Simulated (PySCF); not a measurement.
# Timings for C5H6F2: PBE, B3LYP and more

C5H6F2 (SMILES C=CC(=C)C(F)F) has 13 atoms, and is taken here as neutral and with spin multiplicity 1. An NMR calculation at the B3LYP/pcSseg-1 level (149 basis functions) finished in 20 s in PySCF, on 1 thread of an Arm Neoverse N1. Every run below took under a minute.

Neighbour distances: C–F 1.35 to 1.36 Å, C–C 1.34 to 1.51 Å, C–H 1.09 to 1.11 Å. NMR calculations, run with PySCF 2.14.0 (with in-house routines). Settings: pcSseg-1 (149 functions); density fitting. Hardware for each run: 1 thread of an Arm Neoverse N1.

| Method | Mean C shielding (ppm) | Mean H shielding (ppm) | HOMO–LUMO gap (eV) | Wall time |
| --- | --- | --- | --- | --- |
| BLYP | 43.6 | 25.56 | 3.98 | 30 s |
| PBE | 48.7 | 25.29 | 4.00 | 31 s |
| B3LYP | 47.0 | 25.55 | 5.53 | 20 s |
| BHandHLYP | 52.3 | 25.59 | 7.87 | 19 s |
| PBE0 | 52.8 | 25.34 | 5.94 | 21 s |

On like hardware and at like settings, PBE0 took about 0.66 times as long as PBE. A ratio under one can come from fewer iterations or a quieter host.

Each time is the wall time of a single run on a host shared with other jobs, which makes it rough. Results belong to these settings; their convergence is not shown here.
